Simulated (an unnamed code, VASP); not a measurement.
# How long does r²SCAN take for Rh2CdS4?

The system is a crystal of composition Rh2CdS4. A relaxation of cell and atoms at the r²SCAN+rVV10 level (7 atoms, 8×8×8 k mesh) finished in 4.3 min in the unnamed code, on 4 threads of an Arm Neoverse V1.

Starting cell: 7 atoms, space group R3m, edges of 11.322 Å, angles of 17.8°, 16.83 Å³ per atom. Relaxation of cell and atoms, run with the unnamed code. Settings: plane waves to 500 eV with PAW; an 8×8×8 k mesh; no spin polarisation. r²SCAN+rVV10 took 4.3 min on 4 threads of an Arm Neoverse V1. Result: relaxed volume 17.73 Å³/atom, no gap.

The cell is the same as at the start above. Single point with forces and stress, run with VASP 6.6.1. Settings: plane waves to 520 eV with PAW (Cd, Rh_pv, S); a 6×6×6 k mesh; no spin polarisation; PBEsol. Result: no gap, pressure 0.2 GPa, largest force 0.072 eV/Å.

The r²SCAN+rVV10 run was launched with `dft run input.yaml --threads 4 --pin off --max-ram 4608MiB --backend cpu --events-out ev --progress --plain --runs-dir out`.

Each time is the wall time of a single run on a shared host, where other jobs can slow it. The unnamed code was a development build of December 2026, and later builds may differ in speed. The results hold for the settings shown, and need not be converged.
